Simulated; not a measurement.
# The cost of calculations on VO3

VO3 has 4 atoms, and is taken here as neutral and with spin multiplicity 4, which need not be its ground state. A run at the RPA@PBE/def2-TZVP level (138 basis functions) needed 3.0 s, on 4 threads of an Arm Neoverse V2, building on an earlier run.

Neighbour distances: V–O 1.58 to 2.04 Å, O–O 1.31 Å. Single points, computed with an electronic-structure code. Settings: unrestricted; no search from other starts. Each one ran with 4 threads of an Arm Neoverse V2.

| Method | Basis | Energy (hartree) | Correlation energy (hartree) | Wall time | Notes |
| --- | --- | --- | --- | --- | --- |
| LDA | def2-TZVP (138 functions) | −1165.99675 | – | 1.1 s | started from an earlier run |
| PBE-D4 | def2-TZVP (138 functions) | −1169.28244 | – | 2.2 s | started from an earlier run |
| B97M-V | def2-TZVP (138 functions) | −1169.39819 | – | 6.5 s | started from an earlier run |
| r²SCAN-D4 | def2-TZVP (138 functions) | −1169.58123 | – | 4.8 s | started from an earlier run |
| HF | STO-3G (33 functions) | −1154.67412 | – | 0.25 s |  |
| B3LYP-D4 | def2-TZVP (138 functions) | −1169.72598 | – | 2.5 s | started from an earlier run |
| PBE0-D4 | def2-TZVP (138 functions) | −1169.25928 | – | 2.6 s | started from an earlier run |
| B2PLYP | def2-TZVP (138 functions) | −1169.38584 | – | 4.3 s | 8 frozen orbitals; started from an earlier run |
| MP2 | def2-TZVP (138 functions) | −1168.50404 | −1.02089 | 2.2 s | 8 frozen orbitals; started from an earlier run |
| RPA@PBE | def2-TZVP (138 functions) | −1169.00749 | −1.64194 | 3.0 s | 8 frozen orbitals; started from an earlier run |

No ratio to PBE-D4/def2-TZVP is drawn for the higher levels, because of a start from an earlier run. ⟨S²⟩ of the unrestricted determinant reaches 4.32, against 3.75 for a pure spin state.

The RPA@PBE/def2-TZVP run was launched with `dft run in.yaml --threads 4 --pin off --events-out ev --progress --plain --max-ram 3916MiB`.

Each time is the wall time of a single run on a shared host, where other jobs can slow it. The program was a development build of December 2026, and later builds may differ in speed. Results belong to these settings; their convergence is not shown here.
